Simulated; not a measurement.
# C2H4F2OSi at 8 levels of theory: results, times and hardware

C2H4F2OSi (SMILES OC(=CF)[SiH2]F) has 10 atoms, and is taken here as neutral and with spin multiplicity 1. A run at the CCSD(T)/def2-TZVPP level (253 basis functions) needed 3.1 min, on 4 threads of an Arm Neoverse V2.

Neighbour distances include: Si–F 1.60 Å, Si–C 1.86 Å, C–F 1.35 Å, C–O 1.36 Å. Single points, run with an electronic-structure code. Each run used 4 threads of an Arm Neoverse V2.

| Method | Basis | Energy (hartree) | Correlation energy (hartree) | HOMO–LUMO gap (eV) | Dipole (D) | Wall time | Notes |
| --- | --- | --- | --- | --- | --- | --- | --- |
| PBE-D4 | def2-TZVPP (253 functions) | −642.70444 | – | 4.59 | 0.71 | 2.1 s | also forces |
| r²SCAN-D4 | def2-TZVPP (253 functions) | −643.02786 | – | 5.25 | 0.67 | 4.2 s | also forces |
| B3LYP-D4 | def2-TZVPP (253 functions) | −643.25274 | – | 6.34 | 0.59 | 3.7 s | also forces |
| PBE0-D4 | def2-TZVPP (253 functions) | −642.73477 | – | 6.81 | – | 2.4 s |  |
| ωB97X-V | def2-TZVPP (253 functions) | −643.05415 | – | 11.22 | – | 6.5 s |  |
| B2PLYP | def2-TZVPP (253 functions) | −642.87555 | – | – | – | 4.9 s | 10 frozen orbitals |
| MP2 | def2-QZVPP (475 functions) | −642.22763 | −1.26549 | – | – | 19 s | 10 frozen orbitals |
| CCSD(T) | def2-TZVPP (253 functions) | −642.17443 | −1.23784 | – | – | 3.1 min | 10 frozen orbitals |

With matching settings and hardware, r²SCAN-D4/def2-TZVPP took about 2.0 times as long as PBE-D4/def2-TZVPP, and B3LYP-D4/def2-TZVPP about 1.7 times. No ratio to PBE-D4/def2-TZVPP is drawn for the other higher levels, since the runs differ in settings.

The CCSD(T)/def2-TZVPP run was launched with `dft run in.yaml --threads 4 --pin off --events-out ev --progress --plain --max-ram 10444MiB`.

Each time is the wall time of a single run on a shared host, where other jobs can slow it. The program was a development build of December 2026, and later builds may differ in speed. Unless noted, its times include a search for a lower state from other starts. Results belong to these settings; their convergence is not shown here.
